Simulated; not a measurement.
# How long does HSE06 take for GaAl3As4?

The system is a periodic cell of composition GaAl3As4. A run at the HSE06+SOC level (64 atoms, 1×1×1 k mesh) took 6.3 min, on one NVIDIA GB300 GPU and 8 threads of an Arm Neoverse V2. Every run below took under ten minutes.

Cell: 64 atoms, space group P1, edges of 11.343 Å, angles of 90°, 22.80 Å³ per atom. Single point with forces, populations and analysis of states, computed with an electronic-structure code. Settings: plane waves to 420 eV with PAW; a 1×1×1 k mesh; noncollinear spin. HSE06+SOC took 6.3 min on one NVIDIA GB300 GPU and 8 threads of an Arm Neoverse V2. Result: gap 1.97 eV, largest force 0.068 eV/Å.

Starting cell: 64 atoms, space group P1, edges of 11.341 Å, angles of 90°, 22.79 Å³ per atom. Relaxation of the atoms and part of the cell, computed with an electronic-structure code. Further output: populations. Settings: plane waves to 420 eV with PAW; a 1×1×1 shifted k mesh; no spin polarisation; symmetry off. PBEsol took 8.0 s on one NVIDIA GB300 GPU and 8 threads of an Arm Neoverse V2. Result: relaxed volume 22.80 Å³/atom, gap 1.86 eV.

The HSE06+SOC run was launched with `dft run in.yaml --threads 8 --pin off --max-ram 76000MiB --runs-dir r --events-out ev --progress --plain --backend cuda --devices 0,`.

Each time is the wall time of a single run on a shared host, where other jobs can slow it. Other jobs may have used the GPU too. The times of the program are those of a development build of December 2026. With spin, its times can include a search for a lower state. Gaps are read on the k mesh, which can miss the band edges. Results belong to these settings; their convergence is not shown here.
